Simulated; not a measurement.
C3H10GeSSi at 2 levels of theory: results, times and hardware

C3H10GeSSi (SMILES C=C[SiH2]S[CH2][GeH3]) has 16 atoms, and is taken here as neutral and with spin multiplicity 1. A run at the r²SCAN-D4/def2-SVP level (160 basis functions) finished in 2.3 s, on 4 threads of an Arm Neoverse V2. Every run below took under ten seconds.

Neighbour distances include: Ge–C 1.97 Å, Si–S 2.14 Å, C–S 1.83 Å, Si–C 1.87 Å. Single points, run with an electronic-structure code. Each one ran with 4 threads of an Arm Neoverse V2.

Method     Basis                     Energy (hartree)  Wall time  Notes
r²SCAN-D4  def2-SVP (160 functions)  −2884.30774       2.3 s      no search from other starts
HF         STO-3G (61 functions)     −2848.58138       0.28 s

No cost ratio is given, since the runs differ in settings.

The r²SCAN-D4/def2-SVP run was launched with:
    dft run input.yaml --threads 4 --pin off --max-ram 7830MiB --events-out events.jsonl --progress --plain --runs-dir runs

Times are wall-clock times, each measured once on a host shared with other jobs, which makes it rough. The program was a development build of December 2026, and later builds may differ in speed. Unless noted, its times include a search for a lower state from other starts. The results hold for the settings shown, and need not be converged.
